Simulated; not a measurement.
# What PBE and CCSD(T) cost for C2H7BF2Si

C2H7BF2Si (SMILES C[Si](C)(F)BF) has 13 atoms, and is taken here as neutral and with spin multiplicity 1. A run at the CCSD(T)/def2-TZVPP level (295 basis functions) finished in 4.9 min, on one NVIDIA H100 GPU and 2 threads of an AMD EPYC 7R13 (Zen 3). Every run below took under ten minutes.

Neighbour distances include: Si–F 1.61 Å, Si–C 1.87 Å, B–Si 2.04 Å, B–F 1.33 Å. Single points, computed with an electronic-structure code. Hardware for each run: one NVIDIA H100 GPU and 2 threads of an AMD EPYC 7R13 (Zen 3).

| Method | Basis | Energy (hartree) | Correlation energy (hartree) | HOMO–LUMO gap (eV) | Dipole (D) | Wall time | Notes |
| --- | --- | --- | --- | --- | --- | --- | --- |
| PBE-D4 | def2-TZVPP (295 functions) | −594.22519 | – | 3.71 | 1.34 | 2.5 s | also forces |
| r²SCAN-D4 | def2-TZVPP (295 functions) | −594.54523 | – | 4.28 | 1.33 | 2.7 s | also forces |
| PBE0-D4 | def2-TZVPP (295 functions) | −594.27676 | – | 6.03 | – | 2.3 s |  |
| ωB97M-V | def2-TZVPP (295 functions) | −594.58801 | – | 10.17 | 1.26 | 5.5 s | also forces |
| ωB97X-V | def2-TZVPP (295 functions) | −594.57974 | – | 10.62 | – | 4.0 s |  |
| B2PLYP | def2-TZVPP (295 functions) | −594.39158 | – | – | – | 4.5 s | 10 frozen orbitals |
| MP2 | def2-QZVPP (565 functions) | −593.75541 | −1.15261 | – | – | 11 s | 10 frozen orbitals |
| CCSD(T) | def2-TZVPP (295 functions) | −593.72984 | −1.15030 | – | – | 4.9 min | 10 frozen orbitals |

No ratio to PBE-D4/def2-TZVPP is drawn for the higher levels, because of different settings or a GPU on a shared host.

The CCSD(T)/def2-TZVPP run was launched with `dft run in.yaml --threads 2 --pin off --events-out ev --progress --plain --max-ram 22528MiB --backend cuda --devices 0, --max-vram 18GiB`.

Each time is the wall time of a single run on a shared host, where other jobs can slow it. Other jobs may have used the GPU too. The program was a development build of December 2026, and later builds may differ in speed. Unless noted, its times include a search for a lower state from other starts. The results hold for the settings shown, and need not be converged.
